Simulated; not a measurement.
# C39H23F3O7: results and run times by method

C39H23F3O7 has 72 atoms, and is taken here with a charge of +1 and with spin multiplicity 2. A run at the PBE0-D4/def2-SVP level (801 basis functions) finished in 23 s, on one NVIDIA H100 GPU and 4 threads of an AMD EPYC 7R13 (Zen 3). Every run below took under a minute.

Neighbour distances: C–F 1.31 to 1.35 Å, C–O 1.35 to 1.41 Å, C–C 1.35 to 1.46 Å, C–H 1.09 to 1.10 Å. Single points, computed with an electronic-structure code. Settings: def2-SVP (801 functions); unrestricted; no search from other starts; density fitting. Each run used one NVIDIA H100 GPU and 4 threads of an AMD EPYC 7R13 (Zen 3).
- PBE-D4 (started from an earlier run): 13 s; energy −2321.55866 hartree
- PBE0-D4: 23 s; energy −2321.60948 hartree

No ratio is drawn from the two times, since the runs differ in settings.

The PBE0-D4 run was launched with `dft run in.yaml --threads 4 --pin off --events-out ev --progress --plain --max-ram 66560MiB --backend cuda --devices 0, --max-vram 37GiB`.

Times are wall-clock times, each measured once on a shared host, where other jobs can slow it. Other jobs may have used the GPU too. The times of the program are those of a development build of December 2026. Results belong to these settings; their convergence is not shown here.
